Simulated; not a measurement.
# AlF: results and run times by method

AlF has 2 atoms, and is taken here with a charge of −1 and with spin multiplicity 6, which need not be its ground state. A run at the CCSDT(Q)/aug-cc-pVDZ level (50 basis functions) needed 45 s, on 1 thread of an Arm Neoverse V2.

Neighbour distances: Al–F 1.72 Å. Single points, computed with an electronic-structure code. Settings: unrestricted. Each run used 1 thread of an Arm Neoverse V2.

| Method | Basis | Energy (hartree) | Correlation energy (hartree) | Wall time | Notes |
| --- | --- | --- | --- | --- | --- |
| LDA | aug-cc-pVDZ (50 functions) | −340.21917 | – | 1.8 s |  |
| PBE | aug-cc-pVDZ (50 functions) | −341.69886 | – | 6.0 s |  |
| r²SCAN | aug-cc-pVDZ (50 functions) | −341.87387 | – | 11 s |  |
| HF | aug-cc-pVDZ (50 functions) | −341.10544 | – | 2.2 s |  |
| B3LYP | aug-cc-pVDZ (50 functions) | −341.94368 | – | 6.5 s |  |
| PBE0 | aug-cc-pVDZ (50 functions) | −341.73090 | – | 7.0 s |  |
| ωB97M-V | aug-cc-pVDZ (50 functions) | −341.87528 | – | 8.0 s |  |
| B2PLYP | aug-cc-pVDZ (50 functions) | −341.74112 | – | 5.5 s | 6 frozen orbitals |
| RPA@PBE | aug-cc-pVDZ (50 functions) | −341.42152 | −0.33150 | 9.0 s | 6 frozen orbitals |
| CCSD(T) | aug-cc-pVDZ (50 functions) | −341.30332 | −0.19788 | 11 s | 6 frozen orbitals |
| CCSDT | 6-31G* (34 functions) | −341.20412 | −0.15700 | 3.0 s | 6 frozen orbitals |
| CCSDT(Q) | aug-cc-pVDZ (50 functions) | −341.30400 | −0.19855 | 45 s | 6 frozen orbitals |

No ratio to PBE/aug-cc-pVDZ is drawn for the higher levels, because of different settings or searches for a lower state. The highest filled level lies above zero in at least one run, where the extra charge is then held only by the finite basis. CCSDT(Q)/aug-cc-pVDZ lies 0.68 millihartree below CCSD(T)/aug-cc-pVDZ.

The CCSDT(Q)/aug-cc-pVDZ run was launched with `dft run in.yaml --threads 1 --pin off --events-out ev --progress --plain --max-ram 2393MiB`.

Times are wall-clock times, each measured once on a shared host, where other jobs can slow it. The program was a development build of December 2026, and later builds may differ in speed. Unless noted, its times include a search for a lower state from other starts. Results belong to these settings; their convergence is not shown here.
